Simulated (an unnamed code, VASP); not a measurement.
# Timings for Ti2O3: PBEsol, HSE06 and more

The system is a crystal of composition Ti2O3. A run at the HSE06 level (10 atoms, 6×6×6 k mesh) took 8.0 min in the unnamed code, on 4 threads of an Intel Xeon at 2.7 GHz.

Cell: 10 atoms, space group R-3c, edges of 5.464 Å, angles of 54.9°, 10.17 Å³ per atom. Single points, run with the unnamed code. Settings: no spin polarisation.
- PBEsol (plane waves to 420 eV with PAW; 6×6×6 mesh; also forces, stress and bands on a path): 4.8 s on 4 threads of an Intel Xeon at 2.7 GHz; no gap, pressure 0.0 GPa, largest force 0.003 eV/Å
- r²SCAN (plane waves to 500 eV with PAW; 9×9×9 mesh; also forces, stress and bands on a path): 14 s on 2 threads of an AMD EPYC 9R45 (Zen 5); no gap, pressure 3.5 GPa, largest force 0.114 eV/Å
- HSE06 (plane waves to 420 eV with PAW; 6×6×6 mesh; also bands on a path): 8.0 min on 4 threads of an Intel Xeon at 2.7 GHz; no gap
- PBE0 (plane waves to 420 eV with PAW; 6×6×6 mesh; also forces and stress): 5.4 min on 4 threads of an Intel Xeon at 2.7 GHz; gap 0.61 eV, pressure 1.3 GPa, largest force 1.180 eV/Å

No ratio to PBEsol is drawn for r²SCAN, HSE06 or PBE0, since the runs differ in hardware or settings. PBE0 gives a gap of 0.61 eV where PBEsol gives none.

Starting cell: 10 atoms, space group R-3c, edges of 5.492 Å, angles of 55.6°, 10.53 Å³ per atom. Relaxations of cell and atoms, computed with VASP 6.6.1. Settings: no spin polarisation.
- PBEsol (plane waves to 600 eV with PAW (O, Ti_sv); 12×12×12 mesh): relaxed volume 10.19 Å³/atom, no gap
- r²SCAN (plane waves to 520 eV with PAW (O, Ti_sv); 9×9×9 mesh): relaxed volume 10.37 Å³/atom, no gap

The HSE06 run was launched with `dft run input.yaml --threads 4 --pin off --max-ram 10240MiB --backend cpu --events-out ev --progress --plain --runs-dir out`.

Times are wall-clock times, each measured once on a shared host, where other jobs can slow it. The times of the unnamed code are those of a development build of December 2026. Gaps are read on the k mesh, which can miss the band edges. The results hold for the settings shown, and need not be converged.
